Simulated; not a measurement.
# Timings for La3Ga3Al2SnO14: PBE and r²SCAN

The system is a periodic cell of composition La3Ga3Al2SnO14. A run at the r²SCAN level (23 atoms, 3×3×5 k mesh) finished in 72 s, on 1 thread of an Intel Xeon 6975P-C (Granite Rapids).

Cell: 23 atoms, space group P321, edges of 8.314, 8.314 and 5.183 Å, angles of 90°, 90° and 120°, 13.49 Å³ per atom. Single points with forces, stress, populations and field gradients, computed with an electronic-structure code. Settings: a 3×3×5 k mesh; no spin polarisation. Each run used 1 thread of an Intel Xeon 6975P-C (Granite Rapids).

| Method | Basis | Gap (eV) | Pressure (GPa) | Largest force (eV/Å) | Wall time | Notes |
| --- | --- | --- | --- | --- | --- | --- |
| PBE | PAW, 420 eV | 3.63 | −0.2 | 0.068 | 41 s | also fields on a grid |
| r²SCAN | PAW, 500 eV | 4.22 | −4.7 | 0.461 | 72 s |  |

No cost ratio is given, since the runs differ in settings.

The r²SCAN run was launched with `dft run input.yaml --threads 1 --pin off --max-ram 2560MiB --backend cpu --events-out ev --progress --plain --runs-dir out`.

Each time is the wall time of a single run on a shared host, where other jobs can slow it. The program was a development build of December 2026, and later builds may differ in speed. Gaps are read on the k mesh, which can miss the band edges. The results hold for the settings shown, and need not be converged.
